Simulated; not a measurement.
# How long does r²SCAN take for AlSiH2F2?

AlSiH2F2 (SMILES [F][AlH-]([F])[SiH]) has 6 atoms, and is taken here with a charge of −1 and with spin multiplicity 1. A run at the r²SCAN-D4/def2-SVPD level (110 basis functions) took 0.90 s, on 2 threads of an Intel Xeon 6975P-C (Granite Rapids).

Neighbour distances: Al–Si 2.39 Å, Al–F 1.71 Å, Si–H 1.52 Å, Al–H 1.61 Å. Single points, run with an electronic-structure code. Each run used 2 threads of an Intel Xeon 6975P-C (Granite Rapids).
- r²SCAN-D4 (def2-SVPD, 110 functions; no search from other starts): 0.90 s; energy −732.49816 hartree, HOMO–LUMO gap 0.51 eV
- HF (STO-3G, 30 functions): 0.08 s; energy −721.68877 hartree

No cost ratio is given, since the runs differ in settings.

The r²SCAN-D4/def2-SVPD run was launched with `dft run input.yaml --threads 2 --pin off --max-ram 4350MiB --events-out events.jsonl --progress --plain --runs-dir runs`.

Times are wall-clock times, each measured once on a host shared with other jobs, which makes it rough. The program was a development build of December 2026, and later builds may differ in speed. Unless noted, its times include a search for a lower state from other starts. The results hold for the settings shown, and need not be converged.
